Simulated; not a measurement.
# GeSiHClF at 2 levels of theory: results, times and hardware

GeSiHClF (SMILES F[Si+]=[GeH][Cl]) has 5 atoms, and is taken here with a charge of +1 and with spin multiplicity 1. A run at the r²SCAN-D4/def2-SVP level (87 basis functions) finished in 1.3 s, on 2 threads of an Intel Xeon Platinum 8259CL (Cascade Lake). Every run below took under ten seconds.

Neighbour distances: Ge–Cl 2.08 Å, Ge–Si 2.60 Å, Si–F 1.59 Å, Ge–H 1.62 Å. Single points, computed with an electronic-structure code. Each run used 2 threads of an Intel Xeon Platinum 8259CL (Cascade Lake).
- r²SCAN-D4 (def2-SVP, 87 functions; no search from other starts): 1.3 s; energy −2926.20262 hartree, HOMO–LUMO gap 2.40 eV
- HF (STO-3G, 42 functions): 0.32 s; energy −2890.40148 hartree

No ratio is drawn from the two times, since the runs differ in settings.

The r²SCAN-D4/def2-SVP run was launched with `dft run input.yaml --threads 2 --pin off --max-ram 4350MiB --events-out events.jsonl --progress --plain --runs-dir runs`.

Times are wall-clock times, each measured once on a shared host, where other jobs can slow it. The times of the program are those of a development build of December 2026. Unless noted, its times include a search for a lower state from other starts. The results hold for the settings shown, and need not be converged.
